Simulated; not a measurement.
C3H7In: results and run times by method

C3H7In has 11 atoms, and is taken here as neutral and with spin multiplicity 1. A run at the CCSD(T)/def2-TZVPP level (241 basis functions) finished in 2.5 min, on 4 threads of an Arm Neoverse V1. Every run below took under five minutes.

Neighbour distances: In–C 2.21 to 2.54 Å, C–C 1.35 to 1.47 Å, In–H 1.72 Å, C–H 1.08 to 1.09 Å. Single points, computed with an electronic-structure code. Settings: core potential. Each run used 4 threads of an Arm Neoverse V1.

Method        Basis                       Energy (hartree)  Correlation energy (hartree)  HOMO–LUMO gap (eV)  Dipole (D)  Wall time  Notes
LDA           def2-TZVPP (241 functions)  −307.20175        –                             3.65                –           1.2 s
BLYP-D4       def2-TZVPP (241 functions)  −308.55550        –                             3.60                –           2.1 s
B97M-V        def2-TZVPP (241 functions)  −308.66328        –                             3.91                –           9.0 s
r²SCAN-D4     def2-TZVPP (241 functions)  −308.64928        –                             4.07                0.71        4.4 s      also forces
CAM-B3LYP-D4  def2-TZVPP (241 functions)  −308.56279        –                             7.36                –           3.2 s
HSE06-D4      def2-TZVPP (241 functions)  −308.49777        –                             4.61                –           2.8 s
PBE0-D4       def2-TZVPP (241 functions)  −308.50724        –                             5.35                –           2.7 s
B2PLYP        def2-TZVPP (241 functions)  −308.32002        –                             –                   –           6.0 s      7 frozen orbitals
MP2           def2-QZVPP (463 functions)  −307.90307        −1.02697                      –                   –           19 s       7 frozen orbitals
RPA@PBE       def2-TZVPP (241 functions)  −308.10858        −1.29095                      –                   –           6.0 s      7 frozen orbitals
CCSD(T)       def2-TZVPP (241 functions)  −307.73916        −0.86983                      –                   –           2.5 min    7 frozen orbitals

With matching settings and hardware, B2PLYP/def2-TZVPP took about 4.8 times as long as LDA/def2-TZVPP, RPA@PBE/def2-TZVPP about 4.8 times and CCSD(T)/def2-TZVPP about 120 times. No ratio to LDA/def2-TZVPP is drawn for r²SCAN-D4/def2-TZVPP or MP2/def2-QZVPP, since the runs differ in settings.

The CCSD(T)/def2-TZVPP run was launched with:
    dft run in.yaml --threads 4 --pin off --events-out ev --progress --plain --max-ram 10444MiB

Each time is the wall time of a single run on a host shared with other jobs, which makes it rough. The times of the program are those of a development build of December 2026. Unless noted, its times include a search for a lower state from other starts. Results belong to these settings; their convergence is not shown here.
